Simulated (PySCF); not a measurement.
# The cost of calculations on C6H13As

C6H13As (SMILES CC(C[AsH2])C1CC1) has 20 atoms, and is taken here as neutral and with spin multiplicity 1. An NMR calculation at the PBE0/pcSseg-1 level (208 basis functions) needed 38 s in PySCF, on 1 thread of an Arm Neoverse V2. Every run below took under a minute.

Neighbour distances: C–As 1.99 Å, C–C 1.50 to 1.53 Å, As–H 1.53 Å, C–H 1.09 to 1.11 Å. NMR calculations, run with PySCF 2.14.0 (with in-house routines). Settings: pcSseg-1 (208 functions); density fitting. Hardware for each run: 1 thread of an Arm Neoverse V2.

| Method | Mean C shielding (ppm) | Mean H shielding (ppm) | HOMO–LUMO gap (eV) | Wall time | Notes |
| --- | --- | --- | --- | --- | --- |
| PBE0 | 163.7 | 30.19 | 7.67 | 38 s | also field gradients |
| WP04 | 150.3 | 30.56 | 7.06 | 37 s |  |

No ratio is drawn from the two times, since the runs differ in settings.

Times are wall-clock times, each measured once on a host shared with other jobs, which makes it rough. Results belong to these settings; their convergence is not shown here.
